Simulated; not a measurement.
# How long does CCSD(T) take for C8H14?

C8H14 (SMILES C1CC2CCC1CC2) has 22 atoms, and is taken here as neutral and with spin multiplicity 1. A run at the CCSD(T)/def2-TZVPP level (444 basis functions) took 35 s, on one NVIDIA H100 GPU and 2 threads of an AMD EPYC 7R13 (Zen 3). Every run below took under a minute.

Neighbour distances: C–C 1.53 to 1.54 Å, C–H 1.09 Å. Single points, run with an electronic-structure code. Settings: def2-TZVPP (444 functions). Each run used one NVIDIA H100 GPU and 2 threads of an AMD EPYC 7R13 (Zen 3).

| Method | Energy (hartree) | Correlation energy (hartree) | HOMO–LUMO gap (eV) | Wall time | Notes |
| --- | --- | --- | --- | --- | --- |
| LDA | −310.45568 | – | 6.51 | 2.8 s |  |
| revPBE-D4 | −313.36778 | – | 6.67 | 4.0 s |  |
| B97M-V | −313.41923 | – | 7.10 | 6.0 s |  |
| r²SCAN-D4 | −313.21201 | – | 7.50 | 7.5 s | also forces |
| HSE06-D4 | −313.01825 | – | 7.93 | 4.8 s |  |
| LC-ωPBE | −313.21516 | – | 13.46 | 4.2 s |  |
| PBE0-D4 | −313.03957 | – | 8.70 | 4.4 s |  |
| PBE-QIDH | −312.98492 | – | – | 6.0 s | 8 frozen orbitals |
| RPA@PBE | −313.40279 | −2.26502 | – | 5.5 s | 8 frozen orbitals |
| CCSD(T) | −312.71116 | −1.50088 | – | 35 s | 8 frozen orbitals |

No ratio to LDA is drawn for the higher levels, because of different settings or a GPU on a shared host. A busy host probably lengthened the run of PBE0-D4.

The CCSD(T) run was launched with `dft run in.yaml --threads 2 --pin off --events-out ev --progress --plain --max-ram 22528MiB --backend cuda --devices 0, --max-vram 18GiB`.

Each time is the wall time of a single run on a shared host, where other jobs can slow it. Other jobs may have used the GPU too. The program was a development build of December 2026, and later builds may differ in speed. Unless noted, its times include a search for a lower state from other starts. Results belong to these settings; their convergence is not shown here.
